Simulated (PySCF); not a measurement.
# C4H12PSi at 3 levels of theory: results, times and hardware

C4H12PSi (SMILES [PH3+][SiH2]C1CCC1) has 18 atoms, and is taken here with a charge of +1 and with spin multiplicity 1. An NMR calculation at the PBE0/pcSseg-1 level (176 basis functions) needed 27 s in PySCF, on 1 thread of an Arm Neoverse V2. Every run below took under five minutes.

Neighbour distances include: Si–P 2.37 Å, Si–C 1.89 Å, C–C 1.53 to 1.55 Å, P–H 1.38 Å. NMR calculations, run with PySCF 2.14.0 (with in-house routines). Settings: density fitting.

| Method | Basis | Mean C shielding (ppm) | Mean H shielding (ppm) | HOMO–LUMO gap (eV) | Wall time | Hardware | Notes |
| --- | --- | --- | --- | --- | --- | --- | --- |
| PBE | pcSseg-1 (176 functions) | 158.7 | 28.10 | 4.97 | 89 s | 1 thread, Intel Xeon at 2.5 GHz | also field gradients and a triplet excitation |
| PBE0 | pcSseg-1 (176 functions) | 165.3 | 28.26 | 7.13 | 27 s | 1 thread, Arm Neoverse V2 | also field gradients and fields on a grid |
| WP04 | pcSseg-0 (86 functions) | 159.7 | 30.43 | 7.05 | 7.9 s | 1 thread, Arm Neoverse V2 | continuum solvent, methanol |

No ratio to PBE/pcSseg-1 is drawn for PBE0/pcSseg-1 or WP04/pcSseg-0, since the runs differ in hardware and settings.

Each time is the wall time of a single run on a host shared with other jobs, which makes it rough. Results belong to these settings; their convergence is not shown here.
